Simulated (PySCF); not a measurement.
C3H8F2Si2 at 2 levels of theory: results, times and hardware

C3H8F2Si2 has 15 atoms, and is taken here as neutral and with spin multiplicity 1. An NMR calculation at the PBE0/pcSseg-1 level (173 basis functions) took 41 s in PySCF, on 1 thread of an Arm Neoverse N1. Every run below took under a minute.

Neighbour distances include: Si–Si 2.64 Å, Si–C 1.90 to 1.93 Å, C–F 1.36 to 1.37 Å, C–C 1.50 Å. NMR calculations, run with PySCF 2.14.0 (with in-house routines). Settings: pcSseg-1 (173 functions); density fitting. Hardware for each run: 1 thread of an Arm Neoverse N1.

Method   Mean C shielding (ppm)  Mean H shielding (ppm)  HOMO–LUMO gap (eV)  Wall time  Notes
PBE0     140.5                   27.72                   7.98                41 s       also field gradients
ωB97X-D  141.1                   27.92                   11.56               52 s

No cost ratio is given, since the runs differ in settings.

Each time is the wall time of a single run on a shared host, where other jobs can slow it. The results hold for the settings shown, and need not be converged.
